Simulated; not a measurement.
# C2H5AlBClNa at 2 levels of theory: results, times and hardware

C2H5AlBClNa has 11 atoms, and is taken here with a charge of +1 and with spin multiplicity 1. A run at the PBE0-D4/def2-SVP level (118 basis functions) took 2.6 s, on 1 thread of an AMD EPYC 9R45 (Zen 5). Every run below took under ten seconds.

Neighbour distances include: Al–Cl 2.11 Å, Al–C 2.14 Å, Al–B 1.98 Å, Na–C 2.38 Å. Single point with forces, computed with an electronic-structure code. Settings: def2-SVP (118 functions). PBE0-D4 took 2.6 s on 1 thread of an AMD EPYC 9R45 (Zen 5). Result: energy −967.96454 hartree.

Another geometry was used too. Neighbour distances include: Al–Cl 2.10 Å, Al–C 2.15 Å, Al–B 1.97 Å, Na–C 2.38 Å. Single point with forces, computed with an electronic-structure code. Settings: def2-SVP (118 functions). CAM-B3LYP-D4 took 3.2 s on 1 thread of an AMD EPYC 9R45 (Zen 5). Result: energy −968.39145 hartree.

The PBE0-D4 run was launched with `dft run input.yaml --threads 1 --pin off --max-ram 2560MiB --backend cpu --events-out ev --progress --plain --runs-dir out`.

Each time is the wall time of a single run on a shared host, where other jobs can slow it. The times of the program are those of a development build of December 2026. Unless noted, its times include a search for a lower state from other starts. The results hold for the settings shown, and need not be converged.
